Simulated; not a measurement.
How long does CCSD(T) take for BSiOF?

BSiOF (SMILES O=B[Si]F) has 4 atoms, and is taken here as neutral and with spin multiplicity 1. A run at the CCSD(T)/def2-TZVPP level (135 basis functions) finished in 23 s, on 1 thread of an Intel Xeon at 2.5 GHz (Skylake/Cascade Lake).

Neighbour distances: Si–F 1.63 Å, B–Si 2.09 Å, B–O 1.21 Å. Single points, run with an electronic-structure code. Hardware for each run: 1 thread of an Intel Xeon at 2.5 GHz (Skylake/Cascade Lake).

Method   Basis                       Energy (hartree)  Correlation energy (hartree)  HOMO–LUMO gap (eV)  Dipole (D)  Wall time  Notes
PBE0     def2-TZVPD (160 functions)  −489.21679        –                             4.06                2.95        8.7 s      also forces
CCSD(T)  def2-TZVPP (135 functions)  −488.76606        −0.70011                      –                   –           23 s       8 frozen orbitals

No cost ratio is given, since the runs differ in settings.

Another geometry was used too. Neighbour distances: Si–F 1.65 Å, B–Si 1.96 Å, B–O 1.19 Å. Single point, computed with an electronic-structure code. Settings: def2-SVP (60 functions); no search from other starts. r²SCAN-D4 took 2.4 s on 1 thread of an Intel Xeon at 2.5 GHz (Skylake/Cascade Lake). Result: energy −489.07233 hartree.

The CCSD(T)/def2-TZVPP run was launched with:
    dft run input.yaml --threads 1 --pin off --max-ram 2610MiB --events-out events.jsonl --progress --plain --runs-dir runs

Each time is the wall time of a single run on a host shared with other jobs, which makes it rough. The program was a development build of December 2026, and later builds may differ in speed. Unless noted, its times include a search for a lower state from other starts. Results belong to these settings; their convergence is not shown here.
